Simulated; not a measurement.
# How long does r²SCAN take for MnB5?

The system is a crystal of composition MnB5. A run at the r²SCAN level (6 atoms, 12×12×12 k mesh) finished in 3.9 min, on 1 thread of an AMD EPYC (Zen 3).

Cell: 6 atoms, space group R-3m, edges of 6.252 Å, angles of 27°, 7.42 Å³ per atom. Single points with forces, stress and populations, computed with an electronic-structure code. Settings: a 12×12×12 k mesh; spin-polarised. Each run used 1 thread of an AMD EPYC (Zen 3).

| Method | Basis | Gap (eV) | Pressure (GPa) | Largest force (eV/Å) | Net moment (μB) | Wall time | Notes |
| --- | --- | --- | --- | --- | --- | --- | --- |
| PBE | PAW, 420 eV | none | 0.0 | 0.005 | 1.92 | 4.8 min | started from an earlier run; also bands on a path, DOS, Bader charges and fields on a grid |
| r²SCAN | PAW, 500 eV | none | 3.3 | 0.224 | 2.63 | 3.9 min |  |

No ratio is drawn from the two times, since the runs differ in settings.

The r²SCAN run was launched with `dft run input.yaml --threads 1 --pin off --max-ram 2560MiB --backend cpu --events-out ev --progress --plain --runs-dir out`.

Times are wall-clock times, each measured once on a shared host, where other jobs can slow it. The times of the program are those of a development build of December 2026. With spin, its times can include a search for a lower state. Some runs may not have reached the lowest state. Results belong to these settings; their convergence is not shown here.
